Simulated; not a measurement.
The cost of calculations on C5H2ClF

C5H2ClF (SMILES C#CC#CC(F)Cl) has 9 atoms, and is taken here as neutral and with spin multiplicity 1. A run at the CCSD(T)/def2-SVP level (112 basis functions) took 29 s, on 2 threads of an Arm Neoverse N1. Every run below took under a minute.

Neighbour distances: C–Cl 1.82 Å, C–F 1.37 Å, C–C 1.23 to 1.45 Å, C–H 1.08 to 1.11 Å. Single points, run with an electronic-structure code. Each one ran with 2 threads of an Arm Neoverse N1.

Method   Basis                       Energy (hartree)  Correlation energy (hartree)  HOMO–LUMO gap (eV)  Dipole (D)  Wall time  Notes
PBE0     def2-SVPD (166 functions)   −750.80796        –                             6.02                2.46        9.9 s      also forces
MP2      def2-TZVPP (256 functions)  −750.61531        −1.20015                      –                   –           15 s       11 frozen orbitals
CCSD(T)  def2-SVP (112 functions)    −749.93928        −1.02208                      –                   –           29 s       11 frozen orbitals

No ratio to PBE0/def2-SVPD is drawn for MP2/def2-TZVPP or CCSD(T)/def2-SVP, since the runs differ in settings.

Another geometry was used too. Neighbour distances: C–Cl 1.81 Å, C–F 1.36 Å, C–C 1.20 to 1.44 Å, C–H 1.05 to 1.10 Å. Single point, computed with an electronic-structure code. Settings: def2-SVP (112 functions); no search from other starts. r²SCAN-D4 took 3.6 s on 2 threads of an Arm Neoverse N1. Result: energy −751.07731 hartree.

The CCSD(T)/def2-SVP run was launched with:
    dft run input.yaml --threads 2 --pin off --max-ram 4350MiB --events-out events.jsonl --progress --plain --runs-dir runs

Times are wall-clock times, each measured once on a host shared with other jobs, which makes it rough. The times of the program are those of a development build of December 2026. Unless noted, its times include a search for a lower state from other starts. Results belong to these settings; their convergence is not shown here.
